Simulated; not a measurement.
# What PBE and PBE0 cost for C4O5

C4O5 (SMILES O=C=O.[C-]#[O+].[C-]#[O+].[C-]#[O+]) has 9 atoms, and is taken here as neutral and with spin multiplicity 1. A geometry optimisation at the PBE0-D4/def2-TZVPP level (279 basis functions) needed 19 min, on 4 threads of an Arm Neoverse N1.

Neighbour distances at the start: C–O 1.14 to 1.18 Å. No bond of normal length joins CO2, CO, CO and CO, which come within 3.16 Å. Geometry optimisations, computed with an electronic-structure code.
- PBE-D4 (def2-SVP, 126 functions): 96 s on 4 threads of an Arm Neoverse V1; energy −527.56712 hartree, dipole 0.53 D
- HF (6-31G*, 135 functions): 1.8 min on 4 threads of an Arm Neoverse V1; energy −525.85130 hartree, dipole 0.40 D
- PBE0-D4 (def2-TZVPP, 279 functions): 19 min on 4 threads of an Arm Neoverse N1; energy −528.16754 hartree, dipole 0.44 D

No ratio to PBE-D4/def2-SVP is drawn for PBE0-D4/def2-TZVPP, since the runs differ in hardware and settings.

The PBE0-D4/def2-TZVPP run was launched with `dft run input.yaml --threads 4 --pin off --max-ram 10240MiB --backend cpu --events-out ev --progress --plain --runs-dir out`.

Each time is the wall time of a single run on a host shared with other jobs, which makes it rough. The program was a development build of December 2026, and later builds may differ in speed. Unless noted, its times include a search for a lower state from other starts. The results hold for the settings shown, and need not be converged.
